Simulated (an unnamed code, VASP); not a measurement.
# InGa15As15: results and run times by method

The system is a supercell of composition InGa15As15 with a charge of +3 per cell.

Cell: 31 atoms, edges of 9.812 Å, angles of 109.5°, 23.46 Å³ per atom. Single points with forces, run with the unnamed code. Settings: no spin polarisation. Each one ran with one NVIDIA H100 GPU and 2 threads of an AMD EPYC 7R13 (Zen 3).

| Method | Basis | k mesh | Gap (eV) | Largest force (eV/Å) | Wall time |
| --- | --- | --- | --- | --- | --- |
| LDA | PAW (an earlier set), 420 eV | 1×1×1 shifted | 0.72 | 0.185 | 11 s |
| PBE | PAW (an earlier set), 420 eV | 2×2×2 shifted | 0.77 | 0.111 | 5.3 s |
| r²SCAN | PAW (an earlier set), 500 eV | 1×1×1 shifted | 1.00 | 0.258 | 6.7 s |

No ratio to PBE is drawn for r²SCAN, since the runs differ in settings.

Cell: 31 atoms, edges of 9.812 Å, angles of 109.5°, 23.46 Å³ per atom. Its atoms' positions may differ from those above. Single points with forces and stress, computed with VASP 6.6.1. Settings: plane waves to 400 eV with PAW (As, Ga_d, In_d); a 1×1×1 k mesh; no spin polarisation.

| Method | Largest force (eV/Å) | Hardware | Notes |
| --- | --- | --- | --- |
| PBE | 0.019 | 1 MPI rank, Intel Xeon |  |
| PBE0 | 0.238 | 1 MPI rank, Intel Xeon Platinum 8259CL (Cascade Lake) | PRECFOCK = Fast |

PBE0 includes a first step with PBE.

Each step of the PBE0 run was launched with `mpirun -np 1 vasp_gam > vasp.out`.

Each time is the wall time of a single run on a shared host, where other jobs can slow it. Other jobs may have used the GPU too. The times of the unnamed code are those of a development build of December 2026. Gaps lie between the cell's highest filled and lowest empty level on the k mesh. The 1×1×1 mesh is coarse, and a denser one would cost more. The results hold for the settings shown, and need not be converged.
